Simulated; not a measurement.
Si4H11O: results and run times by method

Si4H11O has 16 atoms, and is taken here as neutral and with spin multiplicity 2. A run at the CCSD(T)/def2-TZVP level (224 basis functions) finished in 2.7 min, on 8 threads of an Intel Xeon Platinum 8488C (Sapphire Rapids).

Neighbour distances: Si–Si 2.33 to 2.35 Å, Si–O 1.80 Å, Si–H 1.50 to 1.51 Å, O–H 0.98 Å. No bond of normal length joins Si4H10O and H, which come within 1.28 Å. The geometry comes from a search for a transition state. Single points, run with an electronic-structure code. Settings: unrestricted.

Method     Basis                      Energy (hartree)  Dipole (D)  Wall time  Hardware                                                Notes
LDA        def2-TZVPP                 −1234.52601       1.57        3.0 s      8 threads, AMD EPYC 7R43 (Zen 3)                        also forces
PBE-D4     def2-TZVPP                 −1239.11315       1.66        4.3 s      8 threads, AMD EPYC 7R43 (Zen 3)                        also forces
B97M-V     def2-TZVPP                 −1239.47399       1.73        13 s       8 threads, AMD EPYC 7R43 (Zen 3)                        also forces
r²SCAN-D4  def2-TZVPP                 −1239.64983       1.81        7.2 s      8 threads, AMD EPYC 7R43 (Zen 3)                        also forces
B3LYP-D4   def2-TZVPP                 −1239.90880       1.69        9.8 s      8 threads, AMD EPYC 7R43 (Zen 3)                        also forces
PBE0-D4    def2-TZVPP                 −1239.22698       1.78        7.9 s      8 threads, AMD EPYC 7R43 (Zen 3)                        also forces
ωB97M-V    def2-TZVPP                 −1239.63721       1.81        17 s       8 threads, AMD EPYC 7R43 (Zen 3)                        also forces
PBE-QIDH   def2-TZVPP                 −1238.85343       –           8.9 s      8 threads, AMD EPYC 7R43 (Zen 3)
MP2        def2-TZVPP                 −1237.73646       –           14 s       8 threads, AMD EPYC 7R43 (Zen 3)
CCSD(T)    def2-SVP (120 functions)   −1237.17424       –           41 s       8 threads, AMD EPYC 7R43 (Zen 3)
CCSD(T)    def2-TZVP (224 functions)  −1237.81875       –           2.7 min    8 threads, Intel Xeon Platinum 8488C (Sapphire Rapids)

No ratio to PBE-D4/def2-TZVPP is drawn for the higher levels, because of different hardware or settings or searches for a lower state.

The CCSD(T)/def2-TZVP run was launched with:
    dft run input.yaml --threads 8 --pin off --max-ram 18432MiB --backend cpu --events-out ev --progress --plain --runs-dir out

Times are wall-clock times, each measured once on a host shared with other jobs, which makes it rough. The times of the program are those of a development build of December 2026. Unless noted, its times include a search for a lower state from other starts. Results belong to these settings; their convergence is not shown here.
